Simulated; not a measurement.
# What r²SCAN and CCSD(T) cost for CH7SbSi

CH7SbSi (SMILES [CH3][SbH2+][SiH2]) has 10 atoms, and is taken here with a charge of +1 and with spin multiplicity 2. A run at the CCSD(T)/def2-SVP level (93 basis functions) took 19 s, on 2 threads of an Intel Xeon at 2.7 GHz. Every run below took under a minute.

Neighbour distances include: Si–Sb 2.57 Å, C–Sb 2.12 Å, Sb–H 1.68 to 1.69 Å, Si–H 1.49 Å. Single points, computed with an electronic-structure code. Settings: unrestricted; core potential. Each run used 2 threads of an Intel Xeon at 2.7 GHz.

| Method | Basis | Energy (hartree) | Correlation energy (hartree) | Wall time | Notes |
| --- | --- | --- | --- | --- | --- |
| PBE0 | def2-TZVPD (199 functions) | −571.58517 | – | 9.0 s | also forces |
| MP2 | def2-TZVPP (221 functions) | −570.49756 | −0.63036 | 6.6 s | 10 frozen orbitals |
| CCSD(T) | def2-SVP (93 functions) | −570.12131 | −0.41512 | 19 s | 10 frozen orbitals |

No ratio to PBE0/def2-TZVPD is drawn for MP2/def2-TZVPP or CCSD(T)/def2-SVP, since the runs differ in settings.

Another geometry was used too. Neighbour distances include: Si–Sb 2.63 Å, C–Sb 2.13 Å, Sb–H 1.65 to 1.67 Å, Si–H 1.47 Å. Single point, computed with an electronic-structure code. Settings: def2-SVP (93 functions); unrestricted; no search from other starts; core potential. r²SCAN-D4 took 2.8 s on 2 threads of an Intel Xeon at 2.7 GHz. Result: energy −571.62983 hartree.

The CCSD(T)/def2-SVP run was launched with `dft run input.yaml --threads 2 --pin off --max-ram 4350MiB --events-out events.jsonl --progress --plain --runs-dir runs`.

Each time is the wall time of a single run on a host shared with other jobs, which makes it rough. The program was a development build of December 2026, and later builds may differ in speed. Unless noted, its times include a search for a lower state from other starts. Results belong to these settings; their convergence is not shown here.
